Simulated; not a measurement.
# What LDA and r²SCAN cost for Ti14TaSi32

The system is a supercell of composition Ti14TaSi32. A run at the r²SCAN level (47 atoms, 2×2×2 k mesh) finished in 5.7 s, on one NVIDIA H100 GPU and 2 threads of an AMD EPYC 7R13 (Zen 3). Every run below took under ten seconds.

Cell: 47 atoms, edges of 9.568, 9.568 and 9.814 Å, angles of 104.3°, 104.3° and 119.7°, 14.48 Å³ per atom. Single points with forces, run with an electronic-structure code. Settings: a 2×2×2 k mesh; no spin polarisation. Each run used one NVIDIA H100 GPU and 2 threads of an AMD EPYC 7R13 (Zen 3).

| Method | Basis | Gap (eV) | Largest force (eV/Å) | Wall time |
| --- | --- | --- | --- | --- |
| LDA | PAW (an earlier set), 420 eV | none | 0.139 | 4.1 s |
| PBEsol | PAW (an earlier set), 420 eV | none | 0.063 | 4.5 s |
| r²SCAN | PAW (an earlier set), 500 eV | none | 0.133 | 5.7 s |

No ratio to LDA is drawn for r²SCAN, since the runs differ in settings.

Times are wall-clock times, each measured once on a host shared with other jobs, which makes it rough. Other jobs may have used the GPU too. The program was a development build of December 2026, and later builds may differ in speed. The results hold for the settings shown, and need not be converged.
